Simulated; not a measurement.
# How long does CCSD(T) take for CH2AlS?

CH2AlS has 5 atoms, and is taken here with a charge of +1 and with spin multiplicity 1. A run at the CCSD(T)/def2-TZVPP level (143 basis functions) finished in 7.5 s, on 2 threads of an AMD EPYC 7R32. Every run below took under ten seconds.

Neighbour distances: Al–S 2.65 Å, C–S 1.61 Å, C–H 1.09 Å. Single points, run with an electronic-structure code. Settings: def2-TZVPP (143 functions). Hardware for each run: 2 threads of an AMD EPYC 7R32.

| Method | Energy (hartree) | Correlation energy (hartree) | HOMO–LUMO gap (eV) | Wall time | Notes |
| --- | --- | --- | --- | --- | --- |
| PBE-D4 | −679.31821 | – | – | 1.1 s |  |
| r²SCAN-D4 | −679.58364 | – | – | 2.0 s |  |
| B3LYP-D4 | −679.72209 | – | – | 1.6 s |  |
| PBE0-D4 | −679.36999 | – | 3.91 | 1.4 s |  |
| ωB97M-V | −679.62325 | – | – | 4.4 s |  |
| CCSD(T) | −678.67664 | −0.42477 | – | 7.5 s | 11 frozen orbitals |

At the same numerical settings on the same kind of machine, r²SCAN-D4 took about 1.8 times as long as PBE-D4, ωB97M-V about 4.0 times and CCSD(T) about 6.8 times.

The CCSD(T) run was launched with `dft run in.yaml --threads 2 --pin off --events-out ev --progress --plain --max-ram 4352MiB`.

Each time is the wall time of a single run on a host shared with other jobs, which makes it rough. The times of the program are those of a development build of December 2026. Unless noted, its times include a search for a lower state from other starts. The results hold for the settings shown, and need not be converged.
